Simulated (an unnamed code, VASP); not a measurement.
# Cs2LiBr3 at 2 levels of theory: results, times and hardware

The system is a crystal of composition Cs2LiBr3. A relaxation of cell and atoms at the r²SCAN+rVV10 level (6 atoms, 6×6×6 k mesh) took 5.7 min in the unnamed code, on 2 threads of an Intel Xeon at 2.5 GHz (Skylake/Cascade Lake).

Starting cell: 6 atoms, space group Immm, edges of 9.559 Å, angles of 150.6°, 147.3° and 44.5°, 38.46 Å³ per atom. Relaxation of cell and atoms, run with the unnamed code. Settings: plane waves to 500 eV with PAW; a 6×6×6 k mesh; no spin polarisation. r²SCAN+rVV10 took 5.7 min on 2 threads of an Intel Xeon at 2.5 GHz (Skylake/Cascade Lake). Result: relaxed volume 38.96 Å³/atom, gap 4.19 eV.

The cell is the same as at the start above. Single point with forces, stress and fields on a grid, computed with VASP 6.6.1. Settings: plane waves to 750 eV with PAW (Br, Cs_sv, Li_sv); a 6×6×6 k mesh; no spin polarisation; PBEsol, with 1 MPI rank on an Intel Xeon. Result: gap 3.77 eV, pressure 0.0 GPa.

The r²SCAN+rVV10 run was launched with `dft run input.yaml --threads 2 --pin off --max-ram 2211MiB --backend cpu --events-out ev --progress --plain --runs-dir out`.

Each time is the wall time of a single run on a shared host, where other jobs can slow it. The times of the unnamed code are those of a development build of December 2026. Gaps are read on the k mesh, which can miss the band edges. The results hold for the settings shown, and need not be converged.
